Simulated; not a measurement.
# Timings for GaH: PBE, full CI and more

GaH has 2 atoms, and is taken here with a charge of −1 and with spin multiplicity 2. A run at the full CI/aug-cc-pVDZ level (45 basis functions) finished in 13 s, on 1 thread of an Arm Neoverse V2. Every run below took under a minute.

Neighbour distances: Ga–H 1.72 Å. The geometry need not be a minimum. Single points, computed with an electronic-structure code.

| Method | Basis | Energy (hartree) | Correlation energy (hartree) | Wall time | Hardware | Notes |
| --- | --- | --- | --- | --- | --- | --- |
| PBE | aug-cc-pVTZ (82 functions) | −1925.16508 | – | 10 s | 1 thread, AMD EPYC 7R13 (Zen 3) | unrestricted |
| r²SCAN | aug-cc-pVTZ (82 functions) | −1925.44355 | – | 15 s | 1 thread, AMD EPYC 7R13 (Zen 3) | unrestricted |
| HF | aug-cc-pVTZ (82 functions) | −1923.82877 | – | 4.5 s | 1 thread, AMD EPYC 7R13 (Zen 3) | unrestricted |
| B3LYP | aug-cc-pVTZ (82 functions) | −1925.51716 | – | 7.5 s | 1 thread, AMD EPYC 7R13 (Zen 3) | unrestricted |
| PBE0 | aug-cc-pVTZ (82 functions) | −1925.20271 | – | 6.0 s | 1 thread, AMD EPYC 7R13 (Zen 3) | unrestricted |
| ωB97M-V | aug-cc-pVTZ (82 functions) | −1925.34736 | – | 32 s | 1 thread, AMD EPYC 7R13 (Zen 3) | unrestricted |
| B2PLYP | aug-cc-pVTZ (82 functions) | −1925.04164 | – | 14 s | 1 thread, AMD EPYC 7R13 (Zen 3) | 14 frozen orbitals; unrestricted |
| MP2 | aug-cc-pVDZ (45 functions) | −1923.81968 | −0.06279 | 2.6 s | 1 thread, Arm Neoverse V2 | 14 frozen orbitals; restricted open-shell |
| RPA@PBE | aug-cc-pVTZ (82 functions) | −1923.97698 | −0.17029 | 16 s | 1 thread, AMD EPYC 7R13 (Zen 3) | 14 frozen orbitals; unrestricted |
| SC-NEVPT2(3,3) | aug-cc-pVDZ (45 functions) | −1923.82011 | – | 2.5 s | 1 thread, Arm Neoverse V2 | frozen core; restricted open-shell |
| CCSD(T) | aug-cc-pVTZ (82 functions) | −1923.92146 | −0.09266 | 30 s | 1 thread, AMD EPYC 7R13 (Zen 3) | 14 frozen orbitals; unrestricted |
| CCSDT | cc-pVDZ (32 functions) | −1923.84145 | −0.09983 | 2.8 s | 1 thread, Arm Neoverse V2 | 9 frozen orbitals; restricted open-shell |
| CCSDT(Q) | aug-cc-pVTZ (82 functions) | −1923.92232 | −0.09352 | 31 s | 1 × NVIDIA H100 + 2 threads, AMD EPYC 7R13 (Zen 3) | 14 frozen orbitals; unrestricted |
| full CI | aug-cc-pVDZ (45 functions) | −1923.84371 | – | 13 s | 1 thread, Arm Neoverse V2 | 14 frozen orbitals; restricted open-shell |

No ratio to PBE/aug-cc-pVTZ is drawn for the higher levels, because of different hardware or settings or searches for a lower state. The highest filled level lies above zero in at least one run, where the extra charge is then held only by the finite basis. CCSDT(Q)/aug-cc-pVTZ lies 0.86 millihartree below CCSD(T)/aug-cc-pVTZ. A busy host probably lengthened several of these runs.

The full CI/aug-cc-pVDZ run was launched with `dft run in.yaml --threads 1 --pin off --events-out ev --progress --plain --max-ram 2393MiB`.

Times are wall-clock times, each measured once on a host shared with other jobs, which makes it rough. Other jobs may have used the GPU too. The program was a development build of December 2026, and later builds may differ in speed. Unless noted, its times include a search for a lower state from other starts. The results hold for the settings shown, and need not be converged.
